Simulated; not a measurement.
# How long does r²SCAN take for C5H6ClFO?

C5H6ClFO (SMILES FC1COC=C(Cl)C1) has 14 atoms, and is taken here as neutral and with spin multiplicity 1. A run at the r²SCAN-D4/def2-SVP level (146 basis functions) needed 1.9 s, on 4 threads of an Arm Neoverse V2. Every run below took under ten seconds.

Neighbour distances include: C–Cl 1.73 Å, C–F 1.38 Å, C–O 1.35 to 1.41 Å, C–C 1.33 to 1.53 Å. Single points, computed with an electronic-structure code. Each run used 4 threads of an Arm Neoverse V2.
- r²SCAN-D4 (def2-SVP, 146 functions; no search from other starts): 1.9 s; energy −828.73701 hartree
- HF (STO-3G, 50 functions): 0.18 s; energy −816.96706 hartree

No cost ratio is given, since the runs differ in settings.

The r²SCAN-D4/def2-SVP run was launched with `dft run input.yaml --threads 4 --pin off --max-ram 7830MiB --events-out events.jsonl --progress --plain --runs-dir runs`.

Each time is the wall time of a single run on a shared host, where other jobs can slow it. The times of the program are those of a development build of December 2026. Unless noted, its times include a search for a lower state from other starts. The results hold for the settings shown, and need not be converged.
